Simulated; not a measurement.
The cost of calculations on InHSeO

InHSeO (SMILES [SeH][O][In]) has 4 atoms, and is taken here as neutral and with spin multiplicity 1. A run at the r²SCAN-D4/def2-SVP level (77 basis functions) needed 2.4 s, on 1 thread of an Arm Neoverse V2. Every run below took under ten seconds.

Neighbour distances: In–O 1.99 Å, Se–O 1.80 Å, Se–H 1.46 Å. Single points, run with an electronic-structure code. Each one ran with 1 thread of an Arm Neoverse V2.

Method     Basis                    Energy (hartree)  Wall time  Notes
r²SCAN-D4  def2-SVP (77 functions)  −2667.19135       2.4 s      no search from other starts; core potential
HF         STO-3G (51 functions)    −8130.80259       0.62 s

No ratio is drawn from the two times, since the runs differ in settings.

The r²SCAN-D4/def2-SVP run was launched with:
    dft run input.yaml --threads 1 --pin off --max-ram 2610MiB --events-out events.jsonl --progress --plain --runs-dir runs

Each time is the wall time of a single run on a shared host, where other jobs can slow it. The program was a development build of December 2026, and later builds may differ in speed. Unless noted, its times include a search for a lower state from other starts. Results belong to these settings; their convergence is not shown here.
